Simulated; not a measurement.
# Timings for Zr32O63: PBE, HSE06 and more

The system is a supercell of composition Zr32O63 with a charge of −1 per cell. A run at the HSE06 level (95 atoms, 1×1×1 k mesh) finished in 7.0 min, on 8 threads of an Arm Neoverse V2, building on an earlier run. Every run below took under ten minutes.

Cell: 95 atoms, edges of 10.241, 10.241 and 10.568 Å, angles of 90°, 11.67 Å³ per atom. Single points with forces, computed with an electronic-structure code. Settings: spin-polarised; total moment held. Each one ran with 8 threads of an Arm Neoverse V2.

| Method | Basis | k mesh | Gap (eV) | Largest force (eV/Å) | Net moment (μB) | Wall time | Notes |
| --- | --- | --- | --- | --- | --- | --- | --- |
| PBE | PAW (an earlier set), 420 eV | 2×2×2 shifted | 0.46 | 0.077 | 1.00 | 4.1 min | started from an earlier run; also populations, field gradients and analysis of states |
| r²SCAN | PAW (an earlier set), 500 eV | 1×1×1 | 0.70 | 0.109 | 1.00 | 48 s |  |
| HSE06 | PAW (an earlier set), 420 eV | 1×1×1 | 1.21 | 0.192 | 1.00 | 7.0 min | started from an earlier run; also populations, field gradients and analysis of states |

No ratio to PBE is drawn for r²SCAN or HSE06, since the runs differ in settings.

The HSE06 run was launched with `dft run input.yaml --threads 8 --pin off --max-ram 19783MiB --backend cpu --events-out ev --progress --plain --runs-dir out`.

Each time is the wall time of a single run on a host shared with other jobs, which makes it rough. The times of the program are those of a development build of December 2026. With spin, its times can include a search for a lower state. Gaps lie between the cell's highest filled and lowest empty level on the k mesh. Results belong to these settings; their convergence is not shown here.
